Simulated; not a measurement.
# AlBSiH3 at 2 levels of theory: results, times and hardware

AlBSiH3 has 6 atoms, and is taken here with a charge of −1 and with spin multiplicity 3, which need not be its ground state. A run at the r²SCAN-D4/def2-SVPD level (92 basis functions) finished in 4.5 s, on 1 thread of an Intel Xeon Platinum 8259CL (Cascade Lake). Every run below took under ten seconds.

Neighbour distances: Al–Si 2.60 Å, B–Si 1.85 Å, Al–B 2.08 Å, Al–H 1.62 to 1.71 Å. Single points, run with an electronic-structure code. Settings: unrestricted. Hardware for each run: 1 thread of an Intel Xeon Platinum 8259CL (Cascade Lake).

| Method | Basis | Energy (hartree) | Wall time | Notes |
| --- | --- | --- | --- | --- |
| r²SCAN-D4 | def2-SVPD (92 functions) | −558.19246 | 4.5 s | no search from other starts |
| HF | STO-3G (26 functions) | −550.33953 | 0.60 s |  |

No ratio is drawn from the two times, since the runs differ in settings.

The r²SCAN-D4/def2-SVPD run was launched with `dft run input.yaml --threads 1 --pin off --max-ram 2610MiB --events-out events.jsonl --progress --plain --runs-dir runs`.

Each time is the wall time of a single run on a host shared with other jobs, which makes it rough. The times of the program are those of a development build of December 2026. Unless noted, its times include a search for a lower state from other starts. Results belong to these settings; their convergence is not shown here.
